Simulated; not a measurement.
What r²SCAN and PBE0 cost for C2H3FGeLi2

C2H3FGeLi2 has 9 atoms, and is taken here as neutral and with spin multiplicity 3, which need not be its ground state. A run at the PBE0/def2-TZVPD level (229 basis functions) needed 61 s, on 2 threads of an Intel Xeon at 2.7 GHz. Every run below took under five minutes.

Neighbour distances include: Ge–F 2.16 Å, Ge–C 1.95 Å, Li–Ge 2.47 Å, C–C 1.41 Å. Single point, run with an electronic-structure code. Settings: def2-TZVPD (229 functions); unrestricted. PBE0 took 61 s on 2 threads of an Intel Xeon at 2.7 GHz. Result: energy −2269.49965 hartree.

Another geometry was used too. Neighbour distances include: Ge–F 2.15 Å, Ge–C 1.95 Å, Li–Ge 2.47 Å, C–C 1.41 Å. Single point, computed with an electronic-structure code. Settings: def2-SVP (107 functions); unrestricted; no search from other starts. r²SCAN-D4 took 5.1 s on 2 threads of an Intel Xeon at 2.7 GHz. Result: energy −2269.40713 hartree.

The PBE0/def2-TZVPD run was launched with:
    dft run input.yaml --threads 2 --pin off --max-ram 4350MiB --events-out events.jsonl --progress --plain --runs-dir runs

Each time is the wall time of a single run on a shared host, where other jobs can slow it. The program was a development build of December 2026, and later builds may differ in speed. Unless noted, its times include a search for a lower state from other starts. Results belong to these settings; their convergence is not shown here.
